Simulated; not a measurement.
# What r²SCAN and PBE0 cost for CH5AlF

CH5AlF has 8 atoms, and is taken here as neutral and with spin multiplicity 2. A geometry optimisation at the PBE0-D4/def2-SVP level (71 basis functions) took 34 s, on 2 threads of an AMD EPYC 9R14 (Zen 4).

Neighbour distances at the start: C–F 1.36 Å, Al–H 1.61 Å, C–H 1.10 Å. No bond of normal length joins AlH2 and CH3F, which come within 2.88 Å. Geometry optimisation, run with an electronic-structure code. Settings: def2-SVP (71 functions); unrestricted. PBE0-D4 took 34 s on 2 threads of an AMD EPYC 9R14 (Zen 4). Result: energy −382.86548 hartree, dipole 4.21 D.

Neighbour distances at the start: C–F 1.36 Å, Al–H 1.60 Å, C–H 1.10 Å. No bond of normal length joins AlH2 and CH3F, which come within 2.88 Å. Geometry optimisation, computed with an electronic-structure code. Settings: def2-SVP (71 functions); unrestricted. r²SCAN-D4 took 81 s on 2 threads of an Arm Neoverse N1. Result: energy −383.02867 hartree, dipole 4.42 D.

The PBE0-D4 run was launched with `dft run input.yaml --threads 2 --pin off --max-ram 3072MiB --backend cpu --events-out ev --progress --plain --runs-dir out`.

Each time is the wall time of a single run on a host shared with other jobs, which makes it rough. The times of the program are those of a development build of December 2026. Unless noted, its times include a search for a lower state from other starts. The results hold for the settings shown, and need not be converged.
